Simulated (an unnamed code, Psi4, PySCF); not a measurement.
# Timings for CaF: PBE, CCSD(T) and more

CaF (SMILES [F][Ca]) has 2 atoms, and is taken here as neutral and with spin multiplicity 2. A run at the CCSD(T)/def2-TZVPP level (67 basis functions) needed 5.7 s in the unnamed code, on 1 thread of an Arm Neoverse V2.

Neighbour distances: Ca–F 1.95 Å. Single points, run with the unnamed code. Settings: unrestricted. Each one ran with 1 thread of an Arm Neoverse V2.

| Method | Basis | Energy (hartree) | Correlation energy (hartree) | Wall time | Notes |
| --- | --- | --- | --- | --- | --- |
| PBE | def2-TZVPP (67 functions) | −777.21522 | – | 3.3 s |  |
| SVWN5 | def2-TZVPP (67 functions) | −775.06533 | – | 2.0 s |  |
| r²SCAN | def2-TZVPP (67 functions) | −777.45135 | – | 8.7 s |  |
| HF | def2-TZVPP (67 functions) | −776.30650 | – | 1.0 s |  |
| B3LYP | def2-TZVPP (67 functions) | −777.55008 | – | 4.8 s |  |
| HSE06 | def2-TZVPP (67 functions) | −777.24324 | – | 6.0 s |  |
| PBE0 | def2-TZVPP (67 functions) | −777.25566 | – | 5.4 s |  |
| PBE-QIDH | def2-TZVPP (67 functions) | −777.14159 | – | 5.4 s | 6 frozen orbitals |
| MP2 | def2-TZVPP (67 functions) | −776.75831 | −0.45181 | 1.1 s | 6 frozen orbitals |
| RPA@PBE | def2-TZVPP (67 functions) | −776.96986 | −0.69615 | 5.1 s | 6 frozen orbitals |
| CCSD(T) | def2-TZVPP (67 functions) | −776.78257 | −0.47606 | 5.7 s | 6 frozen orbitals |
| CCSDT | STO-3G (18 functions) | −767.98680 | −0.06215 | 1.2 s | 6 frozen orbitals |
| CCSDT(Q) | STO-3G (18 functions) | −767.99480 | −0.07015 | 3.0 s | 6 frozen orbitals |
| CCSDTQ | STO-3G (18 functions) | −767.98936 | −0.06471 | 60 s | 6 frozen orbitals |
| full CI | STO-3G (18 functions) | −767.98923 | – | 1.5 s | 6 frozen orbitals |

No ratio to PBE/def2-TZVPP is drawn for the higher levels, because of different settings or searches for a lower state. MP2/def2-TZVPP gives 95 % of the correlation energy of CCSD(T)/def2-TZVPP.

Neighbour distances at the start: Ca–F 1.95 Å. Geometry optimisations, run with the unnamed code. Settings: unrestricted.

| Method | Basis | Energy (hartree) | Correlation energy (hartree) | Dipole (D) | Wall time | Hardware | Notes |
| --- | --- | --- | --- | --- | --- | --- | --- |
| PBE | def2-QZVPPD (136 functions) | −777.24160 | – | 2.73 | 5.0 s | 4 threads, Arm Neoverse V1 |  |
| r²SCAN | def2-QZVPPD (136 functions) | −777.47638 | – | 2.73 | 12 s | 4 threads, Arm Neoverse V1 |  |
| B3LYP | def2-QZVPPD (136 functions) | −777.57517 | – | 3.14 | 5.4 s | 4 threads, Arm Neoverse V1 |  |
| MP2 | aug-cc-pwCVTZ_aug-cc-pwCVTZ-X2C-on-Ca | −779.80654 | −0.52518 | – | 8.5 s | 8 threads, Arm Neoverse V1 | 6 frozen orbitals; scalar-relativistic |
| CCSD(T) | aug-cc-pwCVTZ_aug-cc-pwCVTZ-X2C-on-Ca | −779.83590 | −0.55455 | – | 6.3 min | 8 threads, Arm Neoverse V1 | 6 frozen orbitals; scalar-relativistic |

No ratio to PBE/def2-QZVPPD is drawn for the higher levels, because of different hardware or settings or possibly different numbers of steps. MP2/aug-cc-pwCVTZ_aug-cc-pwCVTZ-X2C-on-Ca gives 95 % of the correlation energy of CCSD(T)/aug-cc-pwCVTZ_aug-cc-pwCVTZ-X2C-on-Ca.

Neighbour distances: Ca–F 1.95 Å. Single points, run with Psi4 1.11. Settings: def2-TZVPP (67 functions); unrestricted.

| Method | Energy (hartree) | Correlation energy (hartree) | Dipole (D) | Hardware | Notes |
| --- | --- | --- | --- | --- | --- |
| BLYP | −777.53509 | – | 3.13 | 1 thread, Intel Xeon at 2.5 GHz (Skylake/Cascade Lake) | also forces |
| TPSS | −777.55518 | – | 2.64 | 1 thread, Intel Xeon at 2.5 GHz (Skylake/Cascade Lake) | also forces |
| HF | −776.30650 | – | 2.79 | 1 thread, Intel Xeon at 2.5 GHz (Skylake/Cascade Lake) |  |
| TPSSh | −777.53785 | – | 2.69 | 1 thread, Intel Xeon at 2.5 GHz (Skylake/Cascade Lake) | also forces |
| DSD-PBEP86 | −777.02918 | – | – | 1 thread, Intel Xeon at 2.5 GHz (Skylake/Cascade Lake) | 6 frozen orbitals; density fitting for correlation |
| MP2 | −776.75831 | −0.45181 | – | 1 thread, Intel Xeon at 2.5 GHz (Skylake/Cascade Lake) | 6 frozen orbitals |
| MP3 | −776.76719 | −0.46068 | – | 1 thread, Intel Xeon at 2.5 GHz (Skylake/Cascade Lake) | 6 frozen orbitals |
| CCSD(T) | −776.78257 | −0.47606 | – | 1 thread, Intel Xeon Platinum 8259CL (Cascade Lake) | 6 frozen orbitals |

MP2 gives 95 % of the correlation energy of CCSD(T).

The geometry is the same as just above. Single points, run with PySCF 2.14.0. Settings: STO-3G (18 functions); unrestricted. Each run used 1 thread of an Arm Neoverse V1.

| Method | Energy (hartree) | Correlation energy (hartree) | Dipole (D) | Notes |
| --- | --- | --- | --- | --- |
| PBE | −768.71684 | – | 0.34 |  |
| r²SCAN | −768.99974 | – | 0.72 |  |
| HF | −767.92465 | – | 2.15 |  |
| PBE0 | −768.79591 | – | 0.86 |  |
| B2PLYP | −768.74567 | – | – | 6 frozen orbitals |
| MP2 | −767.96745 | −0.04280 | – | 6 frozen orbitals |
| CISD | −767.97653 | −0.05188 | – | 6 frozen orbitals |
| CCSD(T) | −767.98900 | −0.06435 | – | 6 frozen orbitals |
| CCSDT | −767.98680 | −0.06215 | – | 6 frozen orbitals |

CCSDT lies 2.20 millihartree above CCSD(T).

The CCSD(T)/def2-TZVPP (unnamed code) run was launched with `dft run job.yaml --threads 1 --pin off --max-ram 3480MiB --events-out events.jsonl --progress --plain --runs-dir runs`.

Each time is the wall time of a single run on a shared host, where other jobs can slow it. The unnamed code was a development build of December 2026, and later builds may differ in speed. Unless noted, its times include a search for a lower state from other starts. Results belong to these settings; their convergence is not shown here.
